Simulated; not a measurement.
# The cost of calculations on Zn2Br3

Zn2Br3 has 5 atoms, and is taken here as neutral and with spin multiplicity 2. A run at the RPA@PBE/def2-TZVP level (240 basis functions) needed 16 s, on 4 threads of an Arm Neoverse V1, building on an earlier run.

Neighbour distances: Zn–Br 2.27 to 2.52 Å, Zn–Zn 2.50 Å. Single points, computed with an electronic-structure code. Settings: unrestricted; no search from other starts. Each run used 4 threads of an Arm Neoverse V1.

| Method | Basis | Energy (hartree) | Correlation energy (hartree) | Dipole (D) | Wall time | Notes |
| --- | --- | --- | --- | --- | --- | --- |
| LDA | def2-TZVP (240 functions) | −11264.97268 | – | – | 4.1 s | started from an earlier run |
| PBE-D4 | def2-TZVP (240 functions) | −11279.73388 | – | 0.92 | 9.1 s | started from an earlier run; also forces |
| r²SCAN-D4 | def2-TZVP (240 functions) | −11281.35661 | – | – | 21 s | started from an earlier run |
| HF | STO-3G (90 functions) | −11149.03055 | – | – | 20 s |  |
| PBE0-D4 | def2-TZVP (240 functions) | −11280.03992 | – | – | 19 s | started from an earlier run |
| PBE-QIDH | def2-TZVP (240 functions) | −11278.55525 | – | – | 28 s | 45 frozen orbitals; started from an earlier run |
| MP2 | def2-TZVP (240 functions) | −11274.67209 | −1.63233 | – | 18 s | 45 frozen orbitals; started from an earlier run |
| RPA@PBE | def2-TZVP (240 functions) | −11275.13523 | −2.22740 | – | 16 s | 45 frozen orbitals; started from an earlier run |

No ratio to PBE-D4/def2-TZVP is drawn for the higher levels, since the runs differ in settings. ⟨S²⟩ of the unrestricted determinant reaches 3.42, against 0.75 for a pure spin state.

The RPA@PBE/def2-TZVP run was launched with `dft run in.yaml --threads 4 --pin off --events-out ev --progress --plain --max-ram 4787MiB`.

Each time is the wall time of a single run on a host shared with other jobs, which makes it rough. The program was a development build of December 2026, and later builds may differ in speed. The results hold for the settings shown, and need not be converged.
